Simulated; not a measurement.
# What PBE and CCSD(T) cost for SiNH2S

SiNH2S has 5 atoms, and is taken here as neutral and with spin multiplicity 2. A run at the CCSD(T)/def2-TZVPP level (143 basis functions) finished in 20 s, on 2 threads of an Arm Neoverse V2. Every run below took under a minute.

Neighbour distances: Si–S 1.92 Å, Si–N 1.63 Å, H–H 0.75 Å. No bond of normal length joins SiNS and H2, which come within 2.57 Å. Single points, computed with an electronic-structure code. Settings: def2-TZVPP (143 functions); unrestricted. Each run used 2 threads of an Arm Neoverse V2.
- PBE-D4: 10 s; energy −743.18875 hartree
- r²SCAN-D4: 23 s; energy −743.48359 hartree
- B3LYP-D4: 10 s; energy −743.60904 hartree
- PBE0-D4: 11 s; energy −743.23523 hartree
- ωB97M-V: 33 s; energy −743.49755 hartree
- CCSD(T) (11 frozen orbitals): 20 s; energy −742.53453 hartree, correlation energy −0.52664 hartree

No ratio to PBE-D4 is drawn for the higher levels, because of different settings or searches for a lower state.

The CCSD(T) run was launched with `dft run in.yaml --threads 2 --pin off --events-out ev --progress --plain --max-ram 4352MiB`.

Times are wall-clock times, each measured once on a shared host, where other jobs can slow it. The times of the program are those of a development build of December 2026. Unless noted, its times include a search for a lower state from other starts. Results belong to these settings; their convergence is not shown here.
